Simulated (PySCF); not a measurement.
# CH3Cl at 7 levels of theory: results, times and hardware

CH3Cl (SMILES [CH3].[Cl-]) has 5 atoms, and is taken here with a charge of −1 and with spin multiplicity 2. A run at the HSE06/ma-def2-TZVP level (94 basis functions) finished in 5.7 s in PySCF, on 1 thread of an Arm Neoverse N1. Every run below took under ten seconds.

Neighbour distances: C–H 1.09 Å. No bond of normal length joins CH3 and Cl, which come within 3.22 Å. Single points, computed with PySCF 2.14.0 (with in-house routines). Settings: ma-def2-TZVP (94 functions); unrestricted; density fitting. Hardware for each run: 1 thread of an Arm Neoverse N1.

| Method | Energy (hartree) | Wall time |
| --- | --- | --- |
| BLYP-D3(BJ) | −500.11836 | 3.8 s |
| BP86-D3(BJ) | −500.18881 | 3.8 s |
| M06-L | −500.12042 | 9.7 s |
| HF | −499.13899 | 0.57 s |
| CAM-B3LYP-D3(BJ) | −500.13111 | 3.1 s |
| HSE06 | −499.95328 | 5.7 s |
| PBE0-D3(BJ) | −499.93224 | 2.7 s |

At the same numerical settings on the same kind of machine, HSE06 took about 1.5 times as long as BLYP-D3(BJ). No ratio to BLYP-D3(BJ) is drawn for M06-L or PBE0-D3(BJ), because of different settings or a very short run. The highest filled level lies above zero in at least one run, where the extra charge is then held only by the finite basis.

Each time is the wall time of a single run on a shared host, where other jobs can slow it. The results hold for the settings shown, and need not be converged.
